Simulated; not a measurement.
# C2H3ClSe at 11 levels of theory: results, times and hardware

C2H3ClSe (SMILES ClCC=[Se]) has 7 atoms, and is taken here as neutral and with spin multiplicity 1. A run at the CCSD(T)/def2-TZVPP level (194 basis functions) finished in 2.1 min, on 2 threads of an Arm Neoverse V1. Every run below took under five minutes.

Neighbour distances: C–Se 1.75 Å, C–Cl 1.79 Å, C–C 1.48 Å, C–H 1.09 Å. Single points, run with an electronic-structure code. Each one ran with 2 threads of an Arm Neoverse V1.

| Method | Basis | Energy (hartree) | Correlation energy (hartree) | HOMO–LUMO gap (eV) | Dipole (D) | Wall time | Notes |
| --- | --- | --- | --- | --- | --- | --- | --- |
| LDA | def2-TZVPP (194 functions) | −2934.14556 | – | 1.62 | – | 1.6 s |  |
| revPBE-D4 | def2-TZVPP (194 functions) | −2939.49757 | – | 1.72 | – | 2.6 s |  |
| B97M-V | def2-TZVPP (194 functions) | −2939.22368 | – | 2.23 | – | 13 s |  |
| r²SCAN-D4 | def2-TZVPP (194 functions) | −2939.69155 | – | 1.98 | 1.41 | 6.5 s | also forces |
| CAM-B3LYP-D4 | def2-TZVPP (194 functions) | −2939.87486 | – | 6.13 | – | 4.7 s |  |
| HSE06-D4 | def2-TZVPP (194 functions) | −2939.24469 | – | 2.93 | – | 4.5 s |  |
| PBE0-D4 | def2-TZVPP (194 functions) | −2939.25405 | – | 3.71 | – | 4.2 s |  |
| B2PLYP | def2-TZVPP (194 functions) | −2939.20236 | – | – | – | 8.5 s | 16 frozen orbitals |
| MP2 | def2-QZVPP (363 functions) | −2938.02563 | −1.13232 | – | – | 32 s | 16 frozen orbitals |
| RPA@PBE | def2-TZVPP (194 functions) | −2938.03082 | −1.25199 | – | – | 7.0 s | 16 frozen orbitals |
| CCSD(T) | def2-TZVPP (194 functions) | −2937.68770 | −0.85795 | – | – | 2.1 min | 16 frozen orbitals |

With matching settings and hardware, B2PLYP/def2-TZVPP took about 5.5 times as long as LDA/def2-TZVPP, RPA@PBE/def2-TZVPP about 4.5 times and CCSD(T)/def2-TZVPP about 79 times. No ratio to LDA/def2-TZVPP is drawn for r²SCAN-D4/def2-TZVPP or MP2/def2-QZVPP, since the runs differ in settings.

The CCSD(T)/def2-TZVPP run was launched with `dft run in.yaml --threads 2 --pin off --events-out ev --progress --plain --max-ram 4352MiB`.

Each time is the wall time of a single run on a shared host, where other jobs can slow it. The times of the program are those of a development build of December 2026. Unless noted, its times include a search for a lower state from other starts. The results hold for the settings shown, and need not be converged.
